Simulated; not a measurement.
# MgNH at 13 levels of theory: results, times and hardware

MgNH has 3 atoms, and is taken here with a charge of +1 and with spin multiplicity 4, which need not be its ground state. A run at the CCSD(T)/def2-QZVPP level (150 basis functions) needed 4.7 s, on 4 threads of an AMD EPYC 7R43 (Zen 3). Every run below took under a minute.

Neighbour distances: Mg–N 1.88 Å, N–H 1.01 Å. Single points, run with an electronic-structure code.

| Method | Basis | Energy (hartree) | Correlation energy (hartree) | Wall time | Hardware | Notes |
| --- | --- | --- | --- | --- | --- | --- |
| LDA | 6-31G (24 functions) | −253.57372 | – | 0.30 s | 1 thread, AMD EPYC 7B13 (Zen 3) | unrestricted |
| PBE | 6-31G (24 functions) | −254.80790 | – | 0.48 s | 1 thread, AMD EPYC 7B13 (Zen 3) | unrestricted |
| r²SCAN | 6-31G (24 functions) | −254.95144 | – | 1.2 s | 1 thread, AMD EPYC 7B13 (Zen 3) | unrestricted; also forces |
| HF | 6-31G (24 functions) | −254.31891 | – | 0.15 s | 1 thread, AMD EPYC 7B13 (Zen 3) | unrestricted |
| B3LYP | 6-31G (24 functions) | −255.02525 | – | 0.69 s | 1 thread, AMD EPYC 7B13 (Zen 3) | unrestricted |
| BHLYP | 6-31G (24 functions) | −254.99134 | – | 0.60 s | 1 thread, AMD EPYC 7B13 (Zen 3) | unrestricted |
| ωB97M-V | 6-31G (24 functions) | −254.97206 | – | 3.3 s | 1 thread, AMD EPYC 7B13 (Zen 3) | unrestricted; also forces |
| B2PLYP | 6-31G (24 functions) | −254.82795 | – | 0.72 s | 1 thread, AMD EPYC 7B13 (Zen 3) | 6 frozen orbitals; unrestricted |
| RPA@PBE | 6-31G (24 functions) | −254.44213 | −0.13101 | 0.69 s | 1 thread, AMD EPYC 7B13 (Zen 3) | 6 frozen orbitals; unrestricted |
| CCSD(T) | 6-31G (24 functions) | −254.38792 | −0.06901 | 0.57 s | 1 thread, AMD EPYC 7B13 (Zen 3) | 6 frozen orbitals; unrestricted; also forces |
| CCSD(T) | def2-QZVPP (150 functions) | −254.54655 | −0.16876 | 4.7 s | 4 threads, AMD EPYC 7R43 (Zen 3) | 6 frozen orbitals; unrestricted |
| CCSDT(Q) | 6-31G (24 functions) | −254.38816 | −0.06923 | 1.8 s | 1 thread, AMD EPYC 7B13 (Zen 3) | 6 frozen orbitals; unrestricted |
| CCSDTQ | 6-31G (24 functions) | −254.38817 | −0.06924 | 12 s | 1 thread, AMD EPYC 7B13 (Zen 3) | 6 frozen orbitals; unrestricted |
| full CI | 6-31G (24 functions) | −254.38809 | – | 2.7 s | 1 thread, AMD EPYC 7B13 (Zen 3) | 6 frozen orbitals; restricted open-shell |

No ratio to PBE/6-31G is drawn for the higher levels, because of different hardware or settings or searches for a lower state. CCSDTQ/6-31G lies 0.25 millihartree below CCSD(T)/6-31G.

The CCSD(T)/def2-QZVPP run was launched with `dft run in.yaml --threads 4 --pin off --events-out ev --progress --plain --max-ram 9574MiB`.

Each time is the wall time of a single run on a shared host, where other jobs can slow it. The times of the program are those of a development build of December 2026. Unless noted, its times include a search for a lower state from other starts. Results belong to these settings; their convergence is not shown here.
